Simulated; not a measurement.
# Sc3GaN4 at 4 levels of theory: results, times and hardware

The system is a crystal of composition Sc3GaN4. A run at the HSE06 level (8 atoms, 4×4×4 k mesh) took 2.9 min, on 4 threads of an Arm Neoverse V1. Every run below took under five minutes.

Cell: 8 atoms, space group Cm, edges of 5.854, 5.854 and 6.324 Å, angles of 122.7°, 122.7° and 35.3°, 12.90 Å³ per atom. Single points with forces, stress and bands on a path, computed with an electronic-structure code. Settings: no spin polarisation. Each run used 4 threads of an Arm Neoverse V1.
- PBE (plane waves to 420 eV with PAW; 8×8×6 mesh): 20 s; gap 1.47 eV, pressure 2.6 GPa, largest force 0.200 eV/Å
- r²SCAN (plane waves to 500 eV with PAW; 8×8×6 mesh): 32 s; gap 1.85 eV, pressure 0.0 GPa, largest force 0.005 eV/Å
- HSE06 (plane waves to 420 eV with PAW; 4×4×4 mesh; also fields on a grid): 2.9 min; gap 2.54 eV, pressure −0.8 GPa, largest force 0.055 eV/Å
- PBE0 (plane waves to 420 eV with PAW; 4×4×4 mesh; also fields on a grid): 3.1 min; gap 3.22 eV, pressure −0.9 GPa, largest force 0.054 eV/Å

No ratio to PBE is drawn for r²SCAN, HSE06 or PBE0, since the runs differ in settings.

Starting cell: 8 atoms, space group Cm, edges of 5.887, 5.887 and 6.350 Å, angles of 122.7°, 122.7° and 35.3°, 13.11 Å³ per atom. Relaxation of cell and atoms, run with an electronic-structure code. Settings: plane waves to 500 eV with PAW; an 8×8×4 k mesh; no spin polarisation. r²SCAN took 88 s on 4 threads of an Arm Neoverse V1. Result: relaxed volume 12.90 Å³/atom, gap 1.85 eV.

The HSE06 run was launched with `dft run input.yaml --threads 4 --pin off --max-ram 6451MiB --backend cpu --events-out ev --progress --plain --runs-dir out`.

Each time is the wall time of a single run on a shared host, where other jobs can slow it. The program was a development build of December 2026, and later builds may differ in speed. Gaps are read on the k mesh, which can miss the band edges. Results belong to these settings; their convergence is not shown here.
